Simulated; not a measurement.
# The cost of calculations on C4H9N

C4H9N has 14 atoms, and is taken here with a charge of +1 and with spin multiplicity 2. A run at the CCSD(T)/def2-SVP level (115 basis functions) needed 2.1 min, on 1 thread of an AMD EPYC 9R45 (Zen 5).

Neighbour distances: C–N 1.45 Å, C–C 1.54 Å, N–H 1.01 Å, C–H 1.09 to 1.10 Å. Single points, computed with an electronic-structure code. Settings: def2-SVP (115 functions); unrestricted. Each one ran with 1 thread of an AMD EPYC 9R45 (Zen 5).

| Method | Energy (hartree) | Correlation energy (hartree) | Wall time | Notes |
| --- | --- | --- | --- | --- |
| BLYP | −211.96242 | – | 9.3 s |  |
| PBE | −211.79867 | – | 9.9 s |  |
| r²SCAN | −211.94677 | – | 15 s |  |
| HF | −210.67405 | – | 4.5 s |  |
| B3LYP | −212.07724 | – | 12 s |  |
| PBE0 | −211.82621 | – | 12 s |  |
| MP2 | −211.36711 | −0.69307 | 5.7 s | 5 frozen orbitals |
| CCSD(T) | −211.45653 | −0.78249 | 2.1 min | 5 frozen orbitals |

No ratio to PBE is drawn for the higher levels, because of different settings or searches for a lower state. MP2 gives 89 % of the correlation energy of CCSD(T).

The CCSD(T) run was launched with `dft run molecule.yaml --threads 1 --pin off --max-ram 3480MiB --events-out events.jsonl --progress --plain --runs-dir runs`.

Times are wall-clock times, each measured once on a shared host, where other jobs can slow it. The program was a development build of December 2026, and later builds may differ in speed. Unless noted, its times include a search for a lower state from other starts. Results belong to these settings; their convergence is not shown here.
